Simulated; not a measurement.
# What PBE and r²SCAN cost for Nb3Se6

Nb3Se6 has 9 atoms, and is taken here as neutral and with spin multiplicity 4, which need not be its ground state. A run at the r²SCAN-D4/def2-SVP level (285 basis functions) needed 25 s, on 4 threads of an AMD EPYC 9R45 (Zen 5), building on an earlier run.

Neighbour distances: Nb–Nb 2.58 to 3.01 Å, Nb–Se 2.33 to 2.72 Å, Se–Se 2.39 Å. Single points, run with an electronic-structure code. Settings: unrestricted; no search from other starts. Each run used 4 threads of an AMD EPYC 9R45 (Zen 5).

| Method | Basis | Energy (hartree) | Wall time | Notes |
| --- | --- | --- | --- | --- |
| PBE-D4 | def2-SVP (285 functions) | −14576.89120 | 4.9 s | core potential; started from an earlier run |
| r²SCAN-D4 | def2-SVP (285 functions) | −14579.01011 | 25 s | core potential; started from an earlier run |
| HF | STO-3G (189 functions) | −25390.07652 | 28 s |  |

No ratio to PBE-D4/def2-SVP is drawn for r²SCAN-D4/def2-SVP, because of a start from an earlier run. ⟨S²⟩ of the unrestricted determinant reaches 4.71, against 3.75 for a pure spin state.

The r²SCAN-D4/def2-SVP run was launched with `dft run in.yaml --threads 4 --pin off --events-out ev --progress --plain --max-ram 6963MiB`.

Each time is the wall time of a single run on a shared host, where other jobs can slow it. The times of the program are those of a development build of December 2026. Results belong to these settings; their convergence is not shown here.
